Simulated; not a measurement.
# How long does r²SCAN take for GaSiH3OF2?

GaSiH3OF2 (SMILES [OH][Ga]([F])[SiH2]F) has 8 atoms, and is taken here as neutral and with spin multiplicity 1. A run at the r²SCAN-D4/def2-SVP level (107 basis functions) needed 2.1 s, on 2 threads of an Arm Neoverse V1.

Neighbour distances include: Ga–Si 2.38 Å, Ga–F 1.79 Å, Ga–O 1.74 Å, Si–F 1.61 Å. Single points, computed with an electronic-structure code. Hardware for each run: 2 threads of an Arm Neoverse V1.
- r²SCAN-D4 (def2-SVP, 107 functions; no search from other starts): 2.1 s; energy −2490.46950 hartree, HOMO–LUMO gap 5.75 eV
- HF (STO-3G, 45 functions): 0.28 s; energy −2458.17297 hartree

No cost ratio is given, since the runs differ in settings.

The r²SCAN-D4/def2-SVP run was launched with `dft run input.yaml --threads 2 --pin off --max-ram 5220MiB --events-out events.jsonl --progress --plain --runs-dir runs`.

Times are wall-clock times, each measured once on a shared host, where other jobs can slow it. The program was a development build of December 2026, and later builds may differ in speed. Unless noted, its times include a search for a lower state from other starts. Results belong to these settings; their convergence is not shown here.
